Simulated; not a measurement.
# C2H8O2Sn: results and run times by method

C2H8O2Sn has 13 atoms, and is taken here as neutral and with spin multiplicity 1. A run at the r²SCAN-D4/def2-SVP level (122 basis functions) finished in 2.2 s, on 2 threads of an Arm Neoverse V2. Every run below took under ten seconds.

Neighbour distances include: Sn–O 2.04 Å, C–O 1.42 Å, C–C 1.52 Å, Sn–H 1.95 Å. No bond of normal length joins C2H6O and SnH2O, which come within 2.65 Å. Single points, run with an electronic-structure code. Each one ran with 2 threads of an Arm Neoverse V2.
- r²SCAN-D4 (def2-SVP, 122 functions; no search from other starts; core potential): 2.2 s; energy −445.54300 hartree
- HF (STO-3G, 55 functions): 0.42 s; energy −6190.37074 hartree

No ratio is drawn from the two times, since the runs differ in settings.

The r²SCAN-D4/def2-SVP run was launched with `dft run input.yaml --threads 2 --pin off --max-ram 4350MiB --events-out events.jsonl --progress --plain --runs-dir runs`.

Each time is the wall time of a single run on a shared host, where other jobs can slow it. The times of the program are those of a development build of December 2026. Unless noted, its times include a search for a lower state from other starts. Results belong to these settings; their convergence is not shown here.
